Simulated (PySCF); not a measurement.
# Timings for C7H7FO: ωB97X-D and PBE0

C7H7FO (SMILES C=C1C=C(F)C1=COC) has 16 atoms, and is taken here as neutral and with spin multiplicity 1. An NMR calculation at the PBE0/pcSseg-1 level (188 basis functions) finished in 94 s in PySCF, on 1 thread of an AMD EPYC. Every run below took under five minutes.

Neighbour distances: C–F 1.31 Å, C–O 1.34 to 1.40 Å, C–C 1.33 to 1.50 Å, C–H 1.09 to 1.10 Å. TDDFT calculation with polarisability, run with PySCF 2.14.0 (with in-house routines). Settings: def2-SVPD (242 functions); density fitting; continuum solvent, methanol. ωB97X-D (6 singlets) took 2.0 min on 1 thread of an AMD EPYC. Result: lowest singlet excitation 4.74 eV, HOMO–LUMO gap 8.91 eV.

The geometry is the same as above. NMR calculation, computed with PySCF 2.14.0 (with in-house routines). Settings: pcSseg-1 (188 functions); density fitting; continuum solvent, methanol. PBE0 took 94 s on 1 thread of an AMD EPYC. Result: mean C shielding 62.2 ppm, mean H shielding 26.43 ppm, HOMO–LUMO gap 5.45 eV.

Each time is the wall time of a single run on a shared host, where other jobs can slow it. The results hold for the settings shown, and need not be converged.
